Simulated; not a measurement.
# Ga48SbN47 at 3 levels of theory: results, times and hardware

The system is a supercell of composition Ga48SbN47 with a charge of −1 per cell. A run at the HSE06 level (96 atoms, 1×1×1 shifted k mesh) finished in 81 s, on one NVIDIA H100 GPU and 4 threads of an AMD EPYC 7R13 (Zen 3), building on an earlier run. Every run below took under five minutes.

Cell: 96 atoms, edges of 11.150, 11.150 and 10.487 Å, angles of 90°, 90° and 120°, 11.76 Å³ per atom. Single points with forces, run with an electronic-structure code. Settings: spin-polarised; total moment held. Hardware for each run: one NVIDIA H100 GPU and 4 threads of an AMD EPYC 7R13 (Zen 3).

| Method | Basis | k mesh | Gap (eV) | Largest force (eV/Å) | Net moment (μB) | Wall time | Notes |
| --- | --- | --- | --- | --- | --- | --- | --- |
| PBE | PAW (an earlier set), 420 eV | 2×2×2 shifted | none | 0.055 | 1.00 | 29 s | started from an earlier run; also populations, field gradients and analysis of states |
| r²SCAN | PAW (an earlier set), 500 eV | 1×1×1 shifted | 0.06 | 0.100 | 1.00 | 4.1 s |  |
| HSE06 | PAW (an earlier set), 420 eV | 1×1×1 shifted | 0.26 | 0.097 | 1.00 | 81 s | started from an earlier run; also populations, field gradients and analysis of states |

No ratio to PBE is drawn for r²SCAN or HSE06, since the runs differ in settings. At one k point in this cell, the results of HSE06 may be off.

Each time is the wall time of a single run on a host shared with other jobs, which makes it rough. Other jobs may have used the GPU too. The program was a development build of December 2026, and later builds may differ in speed. With spin, its times can include a search for a lower state. Gaps lie between the cell's highest filled and lowest empty level on the k mesh. Results belong to these settings; their convergence is not shown here.
